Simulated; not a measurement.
# What r²SCAN and CCSD(T) cost for C4H9Cu

C4H9Cu (SMILES CCC[CH2][Cu]) has 14 atoms, and is taken here as neutral and with spin multiplicity 1. A run at the CCSD(T)/def2-SVP level (132 basis functions) needed 39 s, on 2 threads of an Intel Xeon Platinum 8259CL (Cascade Lake).

Neighbour distances: Cu–C 1.91 Å, C–C 1.52 Å, C–H 1.10 to 1.11 Å. Single points, computed with an electronic-structure code. Hardware for each run: 2 threads of an Intel Xeon Platinum 8259CL (Cascade Lake).
- MP2 (def2-TZVPP, 314 functions; 9 frozen orbitals): 14 s; energy −1797.24985 hartree, correlation energy −1.59099 hartree
- CCSD(T) (def2-SVP, 132 functions; 9 frozen orbitals): 39 s; energy −1796.29045 hartree, correlation energy −1.03108 hartree

No ratio is drawn from the two times, since the runs differ in settings.

Another geometry was used too. Neighbour distances: Cu–C 1.96 Å, C–C 1.52 to 1.54 Å, C–H 1.09 to 1.10 Å. Single point, run with an electronic-structure code. Settings: def2-SVP (132 functions); no search from other starts. r²SCAN-D4 took 2.9 s on 2 threads of an Intel Xeon Platinum 8259CL (Cascade Lake). Result: energy −1797.86357 hartree.

The CCSD(T)/def2-SVP run was launched with `dft run input.yaml --threads 2 --pin off --max-ram 4350MiB --events-out events.jsonl --progress --plain --runs-dir runs`.

Times are wall-clock times, each measured once on a host shared with other jobs, which makes it rough. The times of the program are those of a development build of December 2026. Unless noted, its times include a search for a lower state from other starts. Results belong to these settings; their convergence is not shown here.
